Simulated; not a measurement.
# How long does r²SCAN take for BaCuP2O7?

The system is a periodic cell of composition BaCuP2O7. A run at the r²SCAN level (22 atoms, 5×3×3 k mesh) finished in 1.8 min, on 8 threads of an Arm Neoverse N1.

Cell: 22 atoms, space group P-1, edges of 5.231, 7.353 and 7.578 Å, angles of 103°, 90.8° and 95.6°, 12.84 Å³ per atom. Single points with forces, stress and field gradients, run with an electronic-structure code. Settings: a 5×3×3 k mesh; spin-polarised. Hardware for each run: 8 threads of an Arm Neoverse N1.

| Method | Basis | Gap (eV) | Pressure (GPa) | Largest force (eV/Å) | Net moment (μB) | Wall time | Notes |
| --- | --- | --- | --- | --- | --- | --- | --- |
| LDA+U | PAW (an earlier set), 420 eV | 1.23 | −4.8 | 0.353 | 2.00 | 1.7 min | U = 4 eV on Cu; also populations and fields on a grid |
| PBEsol | PAW with unfrozen cores, 580 eV | 0.62 | −0.3 | 0.092 | 2.00 | 10 min |  |
| r²SCAN | PAW (an earlier set), 500 eV | 1.50 | −1.3 | 0.658 | 2.00 | 1.8 min | also populations |

No ratio to LDA+U is drawn for r²SCAN, since the runs differ in settings.

The r²SCAN run was launched with `dft run input.yaml --threads 8 --pin off --max-ram 20480MiB --backend cpu --events-out ev --progress --plain --runs-dir out`.

Times are wall-clock times, each measured once on a host shared with other jobs, which makes it rough. The times of the program are those of a development build of December 2026. With spin, its times can include a search for a lower state. Gaps are read on the k mesh, which can miss the band edges. Results belong to these settings; their convergence is not shown here.
